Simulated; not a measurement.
# CH6AlN: results and run times by method

CH6AlN (SMILES [CH3][AlH][NH2]) has 9 atoms, and is taken here as neutral and with spin multiplicity 3, which need not be its ground state. A run at the PBE0/def2-TZVPD level (171 basis functions) took 1.9 min, on 1 thread of an AMD EPYC (Zen 3). Every run below took under five minutes.

Neighbour distances include: Al–N 1.78 Å, Al–C 1.95 Å, Al–H 1.59 Å, N–H 1.02 Å. Single point, run with an electronic-structure code. Settings: def2-TZVPD (171 functions); unrestricted. PBE0 took 1.9 min on 1 thread of an AMD EPYC (Zen 3). Result: energy −338.54948 hartree.

Another geometry was used too. Neighbour distances include: Al–N 1.78 Å, Al–C 1.99 Å, Al–H 1.54 Å, N–H 1.01 Å. Single point, computed with an electronic-structure code. Settings: def2-SVP (76 functions); unrestricted; no search from other starts. r²SCAN-D4 took 11 s on 1 thread of an AMD EPYC (Zen 3). Result: energy −338.50683 hartree.

The PBE0/def2-TZVPD run was launched with `dft run input.yaml --threads 1 --pin off --max-ram 2610MiB --events-out events.jsonl --progress --plain --runs-dir runs`.

Each time is the wall time of a single run on a shared host, where other jobs can slow it. The program was a development build of December 2026, and later builds may differ in speed. Unless noted, its times include a search for a lower state from other starts. The results hold for the settings shown, and need not be converged.
